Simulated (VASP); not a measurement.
# The cost of calculations on Cu32SbO15

The system is a supercell of composition Cu32SbO15 with a charge of −1 per cell. A run at the r²SCAN level (48 atoms, 2×2×2 k mesh) took 16 min in VASP, on one NVIDIA H100 GPU and 4 MPI ranks on an AMD EPYC 7R13 (Zen 3).

Cell: 48 atoms, edges of 8.520 Å, angles of 90°, 12.88 Å³ per atom. Single points with forces and stress, computed with VASP 6.6.1. Settings: a 2×2×2 k mesh; no spin polarisation.
- PBE (plane waves to 520 eV with PAW (Cu, O, Sb)): 17 min with 4 MPI ranks on an AMD EPYC 7R43 (Zen 3); largest force 0.069 eV/Å
- r²SCAN (plane waves to 580 eV with PAW (Cu, O, Sb); also field gradients): 16 min on one NVIDIA H100 GPU and 4 MPI ranks on an AMD EPYC 7R13 (Zen 3); largest force 0.122 eV/Å

No ratio is drawn from the two times, since the runs differ in hardware and settings. The time of r²SCAN includes a first step with PBE, which took 7.2 min. A busy host probably lengthened the run of PBE.

Each step of the r²SCAN run was launched with `mpirun -np 4 vasp_std > vasp.out`.

Each time is the wall time of a single run on a host shared with other jobs, which makes it rough. Other jobs may have used the GPU too. The results hold for the settings shown, and need not be converged.
